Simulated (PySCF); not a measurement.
# Timings for C2HFNa: PBE, PBE0 and more

C2HFNa has 5 atoms, and is taken here with a charge of +1 and with spin multiplicity 1. A run at the PBE0-D3(BJ)/def2-TZVP level (131 basis functions) needed 3.2 s in PySCF, on 1 thread of an Arm Neoverse N1. Every run below took under a minute.

Neighbour distances: Na–F 2.24 Å, C–F 1.30 Å, C–C 1.20 Å, C–H 1.08 Å. Single points, computed with PySCF 2.14.0 (with in-house routines). Settings: def2-TZVP (131 functions); density fitting. Each one ran with 1 thread of an Arm Neoverse N1.

| Method | Energy (hartree) | HOMO–LUMO gap (eV) | Wall time |
| --- | --- | --- | --- |
| PBE-D3(BJ) | −338.40276 | 4.18 | 6.2 s |
| M06-L | −338.69024 | 4.71 | 11 s |
| BHandHLYP | −338.61865 | 7.64 | 2.8 s |
| CAM-B3LYP-D3(BJ) | −338.63674 | 8.04 | 3.6 s |
| PBE0-D3(BJ) | −338.41896 | 6.22 | 3.2 s |

On like hardware and at like settings, PBE0-D3(BJ) took about 0.51 times as long as PBE-D3(BJ). A ratio under one can come from fewer iterations or a quieter host. No ratio to PBE-D3(BJ) is drawn for M06-L or BHandHLYP, because of different settings or a very short run.

Times are wall-clock times, each measured once on a host shared with other jobs, which makes it rough. The results hold for the settings shown, and need not be converged.
